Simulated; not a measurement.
# C3H7O2 at 2 levels of theory: results, times and hardware

C3H7O2 (SMILES CCC([O])O) has 12 atoms, and is taken here as neutral and with spin multiplicity 2. A run at the r²SCAN-D4/def2-SVP level (105 basis functions) needed 3.6 s, on 2 threads of an Arm Neoverse V1.

Neighbour distances: C–O 1.27 to 1.40 Å, C–C 1.51 to 1.61 Å, O–H 0.97 Å, C–H 1.09 to 1.12 Å. Single points, run with an electronic-structure code. Settings: unrestricted. Each run used 2 threads of an Arm Neoverse V1.
- r²SCAN-D4 (def2-SVP, 105 functions; no search from other starts): 3.6 s; energy −268.56318 hartree
- HF (STO-3G, 32 functions): 0.36 s; energy −263.92657 hartree

No ratio is drawn from the two times, since the runs differ in settings.

The r²SCAN-D4/def2-SVP run was launched with `dft run input.yaml --threads 2 --pin off --max-ram 4350MiB --events-out events.jsonl --progress --plain --runs-dir runs`.

Times are wall-clock times, each measured once on a host shared with other jobs, which makes it rough. The program was a development build of December 2026, and later builds may differ in speed. Unless noted, its times include a search for a lower state from other starts. The results hold for the settings shown, and need not be converged.
